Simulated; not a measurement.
# What r²SCAN and CCSD(T) cost for C4H5NOS2

C4H5NOS2 (SMILES CSSc1cnoc1) has 13 atoms, and is taken here as neutral and with spin multiplicity 1. A run at the CCSD(T)/def2-SVP level (145 basis functions) needed 36 s, on 4 threads of an Arm Neoverse V1.

Neighbour distances include: S–S 2.08 Å, C–S 1.77 to 1.83 Å, N–O 1.39 Å, C–O 1.35 Å. Single points, run with an electronic-structure code. Each run used 4 threads of an Arm Neoverse V1.
- MP2 (def2-TZVPP, 340 functions; 16 frozen orbitals): 14 s; energy −1080.23629 hartree, correlation energy −1.43085 hartree
- CCSD(T) (def2-SVP, 145 functions; 16 frozen orbitals): 36 s; energy −1079.43604 hartree, correlation energy −1.24302 hartree

No ratio is drawn from the two times, since the runs differ in settings.

Another geometry was used too. Neighbour distances include: S–S 2.03 Å, C–S 1.76 to 1.82 Å, N–O 1.35 Å, C–O 1.34 Å. Single point, computed with an electronic-structure code. Settings: def2-SVP (145 functions); no search from other starts. r²SCAN-D4 took 2.2 s on 4 threads of an Arm Neoverse V1. Result: energy −1081.06116 hartree.

The CCSD(T)/def2-SVP run was launched with `dft run input.yaml --threads 4 --pin off --max-ram 7830MiB --events-out events.jsonl --progress --plain --runs-dir runs`.

Each time is the wall time of a single run on a host shared with other jobs, which makes it rough. The program was a development build of December 2026, and later builds may differ in speed. Unless noted, its times include a search for a lower state from other starts. Results belong to these settings; their convergence is not shown here.
